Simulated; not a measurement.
# What PBEsol and r²SCAN cost for TaW3N4

The system is a crystal of composition TaW3N4. A relaxation of cell and atoms at the r²SCAN level (16 atoms, 6×6×6 k mesh) finished in 4.6 min, on 2 threads of an Intel Xeon 6975P-C (Granite Rapids). Every run below took under ten minutes.

Starting cell: 16 atoms, space group Pmm2, edges of 5.774, 5.749 and 5.749 Å, angles of 120°, 90° and 90°, 10.33 Å³ per atom. Relaxation of cell and atoms, run with an electronic-structure code. Settings: plane waves to 500 eV with PAW; a 6×6×6 k mesh; no spin polarisation. r²SCAN took 4.6 min on 2 threads of an Intel Xeon 6975P-C (Granite Rapids). Result: relaxed volume 10.33 Å³/atom, no gap.

Starting cell: 16 atoms, space group Pmm2, edges of 5.745, 5.727 and 5.727 Å, angles of 120°, 90° and 90°, 10.20 Å³ per atom. Relaxation of cell and atoms, computed with an electronic-structure code. Settings: plane waves to 420 eV with PAW; a 6×6×6 k mesh; no spin polarisation. PBEsol took 5.9 min on 2 threads of an AMD EPYC 7R43 (Zen 3). Result: relaxed volume 10.19 Å³/atom, no gap.

The r²SCAN run was launched with `dft run input.yaml --threads 2 --pin off --max-ram 5120MiB --backend cpu --events-out ev --progress --plain --runs-dir out`.

Each time is the wall time of a single run on a shared host, where other jobs can slow it. The program was a development build of December 2026, and later builds may differ in speed. The results hold for the settings shown, and need not be converged.
